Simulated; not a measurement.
# What LDA and r²SCAN cost for PtGa

The system is a crystal of composition PtGa. A relaxation of cell and atoms at the r²SCAN level (8 atoms, 8×8×8 k mesh) took 98 s, on 4 threads of an Intel Xeon at 2.7 GHz. Every run below took under ten minutes.

Starting cell: 8 atoms, space group P2_13, edges of 4.922 Å, angles of 90°, 14.90 Å³ per atom. Relaxations of cell and atoms, computed with an electronic-structure code. Further output: fields on a grid. Settings: an 8×8×8 k mesh; no spin polarisation.

| Method | Basis | Relaxed volume (Å³/atom) | Gap (eV) | Wall time | Hardware |
| --- | --- | --- | --- | --- | --- |
| LDA | PAW, 420 eV | 14.39 | none | 7.2 min | 1 thread, Intel Xeon at 2.5 GHz (Skylake/Cascade Lake) |
| PBEsol | PAW, 420 eV | 14.73 | none | 8.9 min | 1 thread, Intel Xeon at 2.5 GHz (Skylake/Cascade Lake) |
| r²SCAN | PAW, 500 eV | 14.88 | none | 98 s | 4 threads, Intel Xeon at 2.7 GHz |

No ratio to LDA is drawn for r²SCAN, since the runs differ in hardware and settings.

The r²SCAN run was launched with `dft run input.yaml --threads 4 --pin off --max-ram 10240MiB --backend cpu --events-out ev --progress --plain --runs-dir out`.

Each time is the wall time of a single run on a shared host, where other jobs can slow it. The program was a development build of December 2026, and later builds may differ in speed. The results hold for the settings shown, and need not be converged.
